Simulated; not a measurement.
C6H15B at 8 levels of theory: results, times and hardware

C6H15B has 22 atoms, and is taken here as neutral and with spin multiplicity 1. A run at the CCSD(T)/def2-SVP level (173 basis functions) took 88 s, on 4 threads of an Arm Neoverse V1, building on an earlier run. Every run below took under five minutes.

Neighbour distances: C–C 1.54 to 1.55 Å, B–C 1.58 to 1.60 Å, C–H 1.11 to 1.12 Å. Single points, computed with an electronic-structure code. Settings: no search from other starts; started from an earlier run. Each run used 4 threads of an Arm Neoverse V1.

Method        Basis                      Energy (hartree)  Correlation energy (hartree)  HOMO–LUMO gap (eV)  Dipole (D)  Wall time  Notes
PBE-D4        def2-TZVP (307 functions)  −262.24765        –                             5.10                0.13        6.5 s      also forces
r²SCAN-D4     def2-TZVP (307 functions)  −262.45752        –                             5.72                –           9.0 s
HF            def2-TZVP (307 functions)  −260.72293        –                             13.88               –           4.0 s
CAM-B3LYP-D4  def2-TZVP (307 functions)  −262.47459        –                             9.95                –           8.0 s
PBE0-D4       def2-TZVP (307 functions)  −262.30285        –                             7.41                –           11 s
ωB97X-V       def2-TZVP (307 functions)  −262.55786        –                             11.99               –           18 s
MP2           def2-TZVP (307 functions)  −261.85690        −1.13397                      –                   –           8.5 s      7 frozen orbitals
CCSD(T)       def2-SVP (173 functions)   −261.54257        −1.09179                      –                   –           88 s       7 frozen orbitals

No ratio to PBE-D4/def2-TZVP is drawn for the higher levels, since the runs differ in settings.

The CCSD(T)/def2-SVP run was launched with:
    dft run in.yaml --threads 4 --pin off --events-out ev --progress --plain --max-ram 4787MiB

Times are wall-clock times, each measured once on a host shared with other jobs, which makes it rough. The times of the program are those of a development build of December 2026. The results hold for the settings shown, and need not be converged.
